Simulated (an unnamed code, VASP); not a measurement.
# How long does HSE06 take for Hf7O16?

The system is a supercell of composition Hf7O16 with a charge of −4 per cell. A run at the HSE06 level (23 atoms, 1×1×1 shifted k mesh) finished in 6.2 s in the unnamed code, on one NVIDIA H100 GPU and 2 threads of an AMD EPYC 7R13 (Zen 3), building on an earlier run.

Cell: 23 atoms, edges of 7.192, 7.352 and 7.330 Å, angles of 58.7°, 60.8° and 60.5°, 11.91 Å³ per atom. Single points with forces, run with the unnamed code. Settings: a 1×1×1 shifted k mesh; no spin polarisation. Each run used one NVIDIA H100 GPU and 2 threads of an AMD EPYC 7R13 (Zen 3).
- PBE (plane waves to 550 eV with PAW (an earlier set)): 1.5 s; gap 4.48 eV, largest force 0.024 eV/Å
- r²SCAN (plane waves to 500 eV with PAW (an earlier set)): 3.0 s; gap 4.96 eV, largest force 0.320 eV/Å
- HSE06 (plane waves to 420 eV with PAW (an earlier set); started from an earlier run; also populations and analysis of states): 6.2 s; gap 6.14 eV, largest force 0.444 eV/Å

No ratio to PBE is drawn for r²SCAN or HSE06, since the runs differ in settings.

The cell is the same as above. Single points with forces and stress, run with VASP 6.6.1. Settings: a 1×1×1 shifted k mesh; no spin polarisation; symmetry off. Each one ran with 1 MPI rank on an AMD EPYC (Zen 5).
- PBE (plane waves to 520 eV with PAW (Hf_pv, O); also fields on a grid): largest force 0.167 eV/Å
- r²SCAN (plane waves to 580 eV with PAW (Hf_pv, O)): largest force 0.492 eV/Å
- HSE06 (plane waves to 520 eV with PAW (Hf_pv, O); PRECFOCK = Fast; also fields on a grid): largest force 0.649 eV/Å

Each step of the HSE06 (VASP) run was launched with `mpirun -np 1 vasp_std > vasp.out`.

Each time is the wall time of a single run on a shared host, where other jobs can slow it. Other jobs may have used the GPU too. The times of the unnamed code are those of a development build of December 2026. Gaps lie between the cell's highest filled and lowest empty level on the k mesh. The 1×1×1 mesh is coarse, and a denser one would cost more. Results belong to these settings; their convergence is not shown here.
